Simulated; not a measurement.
# Timings for W4B4: PBE, RPA@PBE and more

W4B4 has 8 atoms, and is taken here as neutral and with spin multiplicity 1. A run at the RPA@PBE/def2-TZVP level (284 basis functions) took 17 s, on 4 threads of an AMD EPYC 7R43 (Zen 3), building on an earlier run. Every run below took under five minutes.

Neighbour distances: W–W 2.42 to 3.72 Å, W–B 2.05 to 2.70 Å, B–B 1.65 to 1.86 Å. Single points, computed with an electronic-structure code. Settings: def2-TZVP (284 functions); no search from other starts; core potential; started from an earlier run. Each one ran with 4 threads of an AMD EPYC 7R43 (Zen 3).

| Method | Energy (hartree) | Correlation energy (hartree) | HOMO–LUMO gap (eV) | Dipole (D) | Wall time | Notes |
| --- | --- | --- | --- | --- | --- | --- |
| PBE-D4 | −367.77930 | – | 0.84 | – | 6.0 s |  |
| revPBE-D4 | −368.05074 | – | 0.88 | – | 6.0 s |  |
| r²SCAN-D4 | −367.77889 | – | 1.11 | 3.75 | 15 s | also forces |
| CAM-B3LYP-D4 | −367.26769 | – | 4.10 | – | 14 s |  |
| PBE0-D4 | −367.51169 | – | 2.29 | – | 9.5 s |  |
| MP2 | −366.40713 | −2.54571 | – | – | 91 s | 4 frozen orbitals |
| RPA@PBE | −366.70951 | −2.97569 | – | – | 17 s | 4 frozen orbitals |

No ratio to PBE-D4 is drawn for the higher levels, because of different settings or a start from an earlier run.

The RPA@PBE run was launched with `dft run in.yaml --threads 4 --pin off --events-out ev --progress --plain --max-ram 4787MiB`.

Times are wall-clock times, each measured once on a host shared with other jobs, which makes it rough. The times of the program are those of a development build of December 2026. The results hold for the settings shown, and need not be converged.
